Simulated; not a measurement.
# Timings for CHNaO: HF and r²SCAN

CHNaO has 4 atoms, and is taken here as neutral and with spin multiplicity 1. A run at the r²SCAN-D4/def2-SVP level (48 basis functions) finished in 1.4 s, on 1 thread of an Arm Neoverse V1. Every run below took under ten seconds.

Neighbour distances: Na–O 2.77 Å, Na–C 2.48 Å, C–O 1.12 Å, Na–H 1.57 Å. Single points, computed with an electronic-structure code. Each one ran with 1 thread of an Arm Neoverse V1.

| Method | Basis | Energy (hartree) | Wall time | Notes |
| --- | --- | --- | --- | --- |
| r²SCAN-D4 | def2-SVP (48 functions) | −275.89540 | 1.4 s | no search from other starts |
| HF | STO-3G (20 functions) | −271.53770 | 0.08 s |  |

No cost ratio is given, since the runs differ in settings.

The r²SCAN-D4/def2-SVP run was launched with `dft run input.yaml --threads 1 --pin off --max-ram 2610MiB --events-out events.jsonl --progress --plain --runs-dir runs`.

Times are wall-clock times, each measured once on a shared host, where other jobs can slow it. The times of the program are those of a development build of December 2026. Unless noted, its times include a search for a lower state from other starts. Results belong to these settings; their convergence is not shown here.
